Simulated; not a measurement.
# The cost of calculations on NiSi54

The system is a supercell of composition NiSi54. A run at the HSE06 level (55 atoms, 1×1×1 shifted k mesh) took 67 s, on 8 threads of an Intel Xeon Platinum 8488C (Sapphire Rapids). Every run below took under five minutes.

Cell: 55 atoms, edges of 11.603 Å, angles of 60°, 20.08 Å³ per atom. Single points with forces, computed with an electronic-structure code. Settings: no spin polarisation. Each run used 8 threads of an Intel Xeon Platinum 8488C (Sapphire Rapids).

| Method | Basis | k mesh | Gap (eV) | Largest force (eV/Å) | Wall time |
| --- | --- | --- | --- | --- | --- |
| PBE | PAW (an earlier set), 420 eV | 2×2×2 shifted | 0.69 | 0.154 | 17 s |
| r²SCAN | PAW (an earlier set), 500 eV | 1×1×1 shifted | 0.88 | 0.138 | 13 s |
| HSE06 | PAW (an earlier set), 420 eV | 1×1×1 shifted | – | 0.144 | 67 s |

No ratio to PBE is drawn for r²SCAN or HSE06, since the runs differ in settings. At one k point in this cell, the results of HSE06 may be off.

The HSE06 run was launched with `dft run input.yaml --threads 8 --pin off --max-ram 19783MiB --backend cpu --events-out ev --progress --plain --runs-dir out`.

Each time is the wall time of a single run on a shared host, where other jobs can slow it. The program was a development build of December 2026, and later builds may differ in speed. Gaps lie between the cell's highest filled and lowest empty level on the k mesh. Results belong to these settings; their convergence is not shown here.
